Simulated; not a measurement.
# How long does CCSD(T) take for C4H6GeO2?

C4H6GeO2 (SMILES Oc1co[c]([GeH3])c1) has 13 atoms, and is taken here as neutral and with spin multiplicity 1. A run at the CCSD(T)/def2-SVP level (146 basis functions) finished in 1.9 min, on 2 threads of an Intel Xeon at 2.5 GHz (Skylake/Cascade Lake). Every run below took under five minutes.

Neighbour distances include: Ge–C 1.94 Å, C–O 1.36 to 1.37 Å, C–C 1.38 to 1.44 Å, Ge–H 1.55 Å. Single points, run with an electronic-structure code. Each one ran with 2 threads of an Intel Xeon at 2.5 GHz (Skylake/Cascade Lake).
- MP2 (def2-TZVPP, 318 functions; 15 frozen orbitals): 44 s; energy −2381.48391 hartree, correlation energy −1.36357 hartree
- CCSD(T) (def2-SVP, 146 functions; 15 frozen orbitals): 1.9 min; energy −2380.70074 hartree, correlation energy −1.19750 hartree

No cost ratio is given, since the runs differ in settings.

Another geometry was used too. Neighbour distances include: Ge–C 1.93 Å, C–O 1.34 to 1.36 Å, C–C 1.37 to 1.42 Å, Ge–H 1.49 Å. Single point, run with an electronic-structure code. Settings: def2-SVP (146 functions); no search from other starts. r²SCAN-D4 took 6.6 s on 2 threads of an Intel Xeon at 2.5 GHz (Skylake/Cascade Lake). Result: energy −2382.78072 hartree, HOMO–LUMO gap 4.55 eV.

The CCSD(T)/def2-SVP run was launched with `dft run input.yaml --threads 2 --pin off --max-ram 5220MiB --events-out events.jsonl --progress --plain --runs-dir runs`.

Times are wall-clock times, each measured once on a host shared with other jobs, which makes it rough. The program was a development build of December 2026, and later builds may differ in speed. Unless noted, its times include a search for a lower state from other starts. Results belong to these settings; their convergence is not shown here.
